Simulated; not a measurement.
# Si4H8F at 2 levels of theory: results, times and hardware

Si4H8F (SMILES F[SiH2][Si+]([SiH3])[SiH3]) has 13 atoms, and is taken here with a charge of +1 and with spin multiplicity 1. A run at the r²SCAN-D4/def2-SVP level (126 basis functions) finished in 3.3 s, on 2 threads of an Arm Neoverse V2. Every run below took under ten seconds.

Neighbour distances: Si–Si 2.38 to 2.40 Å, Si–F 1.61 Å, Si–H 1.45 to 1.47 Å. Single points, run with an electronic-structure code. Each run used 2 threads of an Arm Neoverse V2.
- r²SCAN-D4 (def2-SVP, 126 functions; no search from other starts): 3.3 s; energy −1261.75052 hartree, HOMO–LUMO gap 2.39 eV
- HF (STO-3G, 49 functions): 0.26 s; energy −1244.96514 hartree

No cost ratio is given, since the runs differ in settings.

The r²SCAN-D4/def2-SVP run was launched with `dft run input.yaml --threads 2 --pin off --max-ram 4350MiB --events-out events.jsonl --progress --plain --runs-dir runs`.

Each time is the wall time of a single run on a shared host, where other jobs can slow it. The program was a development build of December 2026, and later builds may differ in speed. Unless noted, its times include a search for a lower state from other starts. Results belong to these settings; their convergence is not shown here.
